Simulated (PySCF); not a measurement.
# C3H8BBrSi at 2 levels of theory: results, times and hardware

C3H8BBrSi (SMILES C=C(C)B[SiH2]Br) has 14 atoms, and is taken here as neutral and with spin multiplicity 1. An NMR calculation at the PBE0/pcSseg-1 level (173 basis functions) needed 45 s in PySCF, on 1 thread of an Arm Neoverse N1. Every run below took under a minute.

Neighbour distances include: Si–Br 2.26 Å, B–Si 1.95 Å, C–C 1.34 to 1.51 Å, B–C 1.55 Å. NMR calculation with field gradients and a triplet excitation, computed with PySCF 2.14.0 (with in-house routines). Settings: pcSseg-1 (173 functions); density fitting. PBE0 took 45 s on 1 thread of an Arm Neoverse N1. Result: mean C shielding 68.7 ppm, mean H shielding 26.72 ppm, HOMO–LUMO gap 4.90 eV.

Neighbour distances include: Si–Br 2.26 Å, B–Si 1.95 Å, C–C 1.34 to 1.51 Å, B–C 1.55 Å. NMR calculation, run with PySCF 2.14.0 (with in-house routines). Settings: pcSseg-1 (173 functions); density fitting; continuum solvent, water. CAM-B3LYP took 28 s on 1 thread of an Arm Neoverse V1. Result: mean C shielding 64.9 ppm, mean H shielding 26.80 ppm, HOMO–LUMO gap 7.63 eV.

Times are wall-clock times, each measured once on a host shared with other jobs, which makes it rough. The results hold for the settings shown, and need not be converged.
